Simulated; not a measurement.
# What PBE and CCSD(T) cost for C2H9NOSn

C2H9NOSn (SMILES C[O][SnH]([CH3])[NH2]) has 14 atoms, and is taken here as neutral and with spin multiplicity 1. A run at the CCSD(T)/def2-TZVPP level (300 basis functions) took 8.5 s, on one NVIDIA H100 GPU and 2 threads of an AMD EPYC 7R13 (Zen 3). Every run below took under ten seconds.

Neighbour distances include: Sn–O 1.98 Å, Sn–N 2.01 Å, Sn–C 2.13 Å, C–O 1.40 Å. Single points, run with an electronic-structure code. Settings: core potential. Each run used one NVIDIA H100 GPU and 2 threads of an AMD EPYC 7R13 (Zen 3).

| Method | Basis | Energy (hartree) | Correlation energy (hartree) | HOMO–LUMO gap (eV) | Dipole (D) | Wall time | Notes |
| --- | --- | --- | --- | --- | --- | --- | --- |
| PBE-D4 | def2-TZVPP (300 functions) | −425.73896 | – | 4.88 | 0.97 | 2.5 s | also forces |
| r²SCAN-D4 | def2-TZVPP (300 functions) | −425.96289 | – | 5.61 | 1.02 | 3.4 s | also forces |
| PBE0-D4 | def2-TZVPP (300 functions) | −425.76584 | – | 7.37 | – | 2.6 s |  |
| ωB97M-V | def2-TZVPP (300 functions) | −425.85106 | – | 11.27 | 1.06 | 4.8 s | also forces |
| ωB97X-V | def2-TZVPP (300 functions) | −425.91739 | – | 11.75 | – | 3.0 s |  |
| B2PLYP | def2-TZVPP (300 functions) | −425.61921 | – | – | – | 4.2 s | 8 frozen orbitals |
| MP2 | def2-QZVPP (580 functions) | −425.16038 | −1.41717 | – | – | 4.5 s | 8 frozen orbitals |
| CCSD(T) | def2-TZVPP (300 functions) | −424.95093 | −1.22073 | – | – | 8.5 s | 8 frozen orbitals |

No ratio to PBE-D4/def2-TZVPP is drawn for the higher levels, because of different settings or a GPU on a shared host.

The CCSD(T)/def2-TZVPP run was launched with `dft run in.yaml --threads 2 --pin off --events-out ev --progress --plain --max-ram 22528MiB --backend cuda --devices 0, --max-vram 18GiB`.

Times are wall-clock times, each measured once on a shared host, where other jobs can slow it. Other jobs may have used the GPU too. The program was a development build of December 2026, and later builds may differ in speed. Unless noted, its times include a search for a lower state from other starts. The results hold for the settings shown, and need not be converged.
